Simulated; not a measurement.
What PBEsol and HSE06 cost for Zn47InO48

The system is a supercell of composition Zn47InO48 with a charge of −1 per cell. A run at the HSE06 level (96 atoms, 1×1×1 shifted k mesh) needed 37 s, on one NVIDIA GB200 GPU and 8 threads of an Arm Neoverse V2.

Cell: 96 atoms, edges of 9.690, 11.189 and 10.429 Å, angles of 90°, 11.78 Å³ per atom. Single point with forces, populations and analysis of states, run with an electronic-structure code. Settings: plane waves to 420 eV with PAW; a 1×1×1 shifted k mesh; no spin polarisation; symmetry off. HSE06 took 37 s on one NVIDIA GB200 GPU and 8 threads of an Arm Neoverse V2. Result: gap 1.24 eV, largest force 0.174 eV/Å.

At one k point in this cell, the results of HSE06 may be off.

Starting cell: 96 atoms, edges of 9.690, 11.189 and 10.429 Å, angles of 90°, 11.78 Å³ per atom. Its atoms' positions may differ from those above. Relaxation of the atoms, computed with an electronic-structure code. Further output: populations. Settings: plane waves to 420 eV with PAW; a 1×1×1 shifted k mesh; no spin polarisation; symmetry off. PBEsol took 4.3 s on one NVIDIA GB200 GPU and 8 threads of an Arm Neoverse V2. Result: gap 1.01 eV.

The HSE06 run was launched with:
    dft run in.yaml --threads 8 --pin off --max-ram 118750MiB --runs-dir r --events-out ev --progress --plain --backend cuda --devices 0, --max-vram 170GiB

Each time is the wall time of a single run on a host shared with other jobs, which makes it rough. Other jobs may have used the GPU too. The program was a development build of December 2026, and later builds may differ in speed. Gaps lie between the cell's highest filled and lowest empty level on the k mesh. The results hold for the settings shown, and need not be converged.
